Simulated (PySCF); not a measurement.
# C6H7GeN at 2 levels of theory: results, times and hardware

C6H7GeN (SMILES N#CC1=C[CH]([GeH3])C=C1) has 15 atoms, and is taken here as neutral and with spin multiplicity 1. An NMR calculation at the HSE06/pcSseg-1 level (195 basis functions) finished in 71 s in PySCF, on 1 thread of an Arm Neoverse V1. Every run below took under five minutes.

Neighbour distances include: Ge–C 2.01 Å, C–N 1.16 Å, C–C 1.36 to 1.48 Å, Ge–H 1.53 to 1.54 Å. NMR calculations, computed with PySCF 2.14.0 (with in-house routines). Settings: pcSseg-1 (195 functions); density fitting. Each run used 1 thread of an Arm Neoverse V1.
- HSE06: 71 s; mean C shielding 62.2 ppm, mean H shielding 26.03 ppm, HOMO–LUMO gap 4.71 eV
- PBE0: 31 s; mean C shielding 63.1 ppm, mean H shielding 26.03 ppm, HOMO–LUMO gap 5.48 eV

Times are wall-clock times, each measured once on a shared host, where other jobs can slow it. The results hold for the settings shown, and need not be converged.
